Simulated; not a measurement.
# How long does HSE06 take for Ca12O13?

The system is a supercell of composition Ca12O13 with a charge of −2 per cell. A run at the HSE06 level (25 atoms, 1×1×1 shifted k mesh) took 7.5 s, on one NVIDIA H100 GPU and 4 threads of an AMD EPYC 7R13 (Zen 3). Every run below took under ten seconds.

Cell: 25 atoms, edges of 6.742, 6.742 and 10.114 Å, angles of 60°, 13.00 Å³ per atom. Single points with forces, populations and analysis of states, run with an electronic-structure code. Settings: a 1×1×1 shifted k mesh; no spin polarisation; symmetry off.
- r²SCAN (plane waves to 500 eV with PAW): 9.8 s on 4 threads of an AMD EPYC 7R13 (Zen 3); gap 3.38 eV, largest force 0.087 eV/Å
- HSE06 (plane waves to 420 eV with PAW): 7.5 s on one NVIDIA H100 GPU and 4 threads of an AMD EPYC 7R13 (Zen 3); gap 4.45 eV, largest force 0.172 eV/Å

No cost ratio is given, since the runs differ in hardware and settings.

The HSE06 run was launched with `dft run in.yaml --threads 4 --pin off --max-ram 42750MiB --runs-dir r --events-out ev --progress --plain --backend cuda --devices 0, --max-vram 37GiB`.

Each time is the wall time of a single run on a host shared with other jobs, which makes it rough. Other jobs may have used the GPU too. The times of the program are those of a development build of December 2026. Gaps lie between the cell's highest filled and lowest empty level on the k mesh. The 1×1×1 mesh is coarse, and a denser one would cost more. The results hold for the settings shown, and need not be converged.
